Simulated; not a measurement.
# Timings for KCNS: PBE, HSE06 and more

The system is a crystal of composition KCNS. A run at the HSE06 level (8 atoms, 4×4×4 k mesh) took 2.4 min, on 4 threads of an Arm Neoverse V1. Every run below took under five minutes.

Cell: 8 atoms, space group Ima2, edges of 6.141 Å, angles of 101.6°, 112.1° and 115°, 21.96 Å³ per atom. Single points with forces and stress, run with an electronic-structure code. Settings: no spin polarisation.

| Method | Basis | k mesh | Gap (eV) | Pressure (GPa) | Largest force (eV/Å) | Wall time | Hardware | Notes |
| --- | --- | --- | --- | --- | --- | --- | --- | --- |
| PBE | PAW, 420 eV | 6×6×6 | 4.23 | 1.7 | 0.824 | 12 s | 4 threads, Arm Neoverse V1 | also bands on a path |
| r²SCAN | PAW, 500 eV | 4×4×4 | 4.65 | 0.0 | 0.007 | 9.8 s | 2 threads, Arm Neoverse V2 |  |
| HSE06 | PAW, 420 eV | 4×4×4 | 5.41 | 0.1 | 0.786 | 2.4 min | 4 threads, Arm Neoverse V1 | also bands on a path |
| PBE0 | PAW, 420 eV | 4×4×4 | 6.15 | 0.1 | 0.836 | 2.4 min | 4 threads, Arm Neoverse V1 | also bands on a path |

No ratio to PBE is drawn for r²SCAN, HSE06 or PBE0, since the runs differ in hardware or settings.

Starting cell: 8 atoms, space group Ima2, edges of 6.314 Å, angles of 100.7°, 111.5° and 116.6°, 23.76 Å³ per atom. Relaxation of cell and atoms, computed with an electronic-structure code. Further output: fields on a grid. Settings: plane waves to 500 eV with PAW; a 6×6×6 k mesh; no spin polarisation. r²SCAN took 3.0 min on 4 threads of an Arm Neoverse V1. Result: relaxed volume 21.96 Å³/atom, gap 4.65 eV.

The HSE06 run was launched with `dft run input.yaml --threads 4 --pin off --max-ram 5529MiB --backend cpu --events-out ev --progress --plain --runs-dir out`.

Times are wall-clock times, each measured once on a host shared with other jobs, which makes it rough. The times of the program are those of a development build of December 2026. Gaps are read on the k mesh, which can miss the band edges. Results belong to these settings; their convergence is not shown here.
